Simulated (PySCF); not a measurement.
# Timings for C7H10NO: BHandHLYP and ωB97X

C7H10NO has 19 atoms, and is taken here as neutral and with spin multiplicity 2. A run at the ωB97X-D3(BJ)/ma-def2-SVP level (212 basis functions) finished in 48 s in PySCF, on 1 thread of an Intel Xeon Platinum 8375C (Ice Lake). Every run below took under a minute.

Neighbour distances: C–O 1.20 Å, C–N 1.27 to 1.37 Å, C–C 1.42 to 1.54 Å, C–H 1.09 to 1.10 Å. Single points, run with PySCF 2.14.0 (with in-house routines). Settings: unrestricted; density fitting.
- BHandHLYP (def2-SVP, 176 functions): 31 s on 1 thread of an Intel Xeon 6975P-C (Granite Rapids); energy −402.10456 hartree, dipole 2.47 D
- ωB97X-D3(BJ) (ma-def2-SVP, 212 functions): 48 s on 1 thread of an Intel Xeon Platinum 8375C (Ice Lake); energy −402.53633 hartree, dipole 2.98 D

No ratio is drawn from the two times, since the runs differ in hardware and settings.

Each time is the wall time of a single run on a host shared with other jobs, which makes it rough. Results belong to these settings; their convergence is not shown here.
